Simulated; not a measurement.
# CH9ClSi3 at 2 levels of theory: results, times and hardware

CH9ClSi3 (SMILES [SiH3][SiH2][SiH2]CCl) has 14 atoms, and is taken here as neutral and with spin multiplicity 1. A geometry optimisation at the B3LYP/STO-3G level (50 basis functions) took 52 s, on 1 thread of an Arm Neoverse V1. Every run below took under a minute.

Neighbour distances at the start include: Si–Si 2.23 to 2.30 Å, C–Cl 1.72 Å, Si–C 1.81 Å, Si–H 1.47 to 1.54 Å. Geometry optimisations, computed with an electronic-structure code.
- BLYP-D4 (def2-SVP, 131 functions): 42 s on 2 threads of an Intel Xeon Platinum 8259CL (Cascade Lake); energy −1371.69881 hartree, dipole 1.27 D
- B3LYP (STO-3G, 50 functions): 52 s on 1 thread of an Arm Neoverse V1; energy −1356.69780 hartree, dipole 2.40 D

No cost ratio is given, since the runs differ in hardware and settings.

The B3LYP/STO-3G run was launched with `dft run input.yaml --threads 1 --pin off --max-ram 2048MiB --backend cpu --events-out ev --progress --plain --runs-dir out`.

Each time is the wall time of a single run on a shared host, where other jobs can slow it. The program was a development build of December 2026, and later builds may differ in speed. Unless noted, its times include a search for a lower state from other starts. Results belong to these settings; their convergence is not shown here.
